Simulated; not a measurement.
# What PBE and BHLYP cost for C2H6AlO

C2H6AlO (SMILES C[C](=[OH+])[AlH2]) has 10 atoms, and is taken here with a charge of +1 and with spin multiplicity 1. A geometry optimisation at the BHLYP-D4/def2-mTZVP level (102 basis functions) needed 16 s, on 2 threads of an Arm Neoverse V1. Every run below took under a minute.

Neighbour distances at the start include: Al–C 2.10 Å, C–O 1.27 Å, C–C 1.46 Å, Al–H 1.53 to 1.54 Å. Geometry optimisations, computed with an electronic-structure code.

| Method | Basis | Energy (hartree) | Wall time | Hardware |
| --- | --- | --- | --- | --- |
| PBE | def2-SVP (90 functions) | −396.64126 | 28 s | 1 thread, Intel Xeon at 2.7 GHz |
| BHLYP-D4 | def2-mTZVP (102 functions) | −397.13293 | 16 s | 2 threads, Arm Neoverse V1 |

No ratio is drawn from the two times, since the runs differ in hardware and settings.

The BHLYP-D4/def2-mTZVP run was launched with `dft run input.yaml --threads 2 --pin off --max-ram 3072MiB --backend cpu --events-out ev --progress --plain --runs-dir out`.

Times are wall-clock times, each measured once on a host shared with other jobs, which makes it rough. The program was a development build of December 2026, and later builds may differ in speed. Unless noted, its times include a search for a lower state from other starts. Results belong to these settings; their convergence is not shown here.
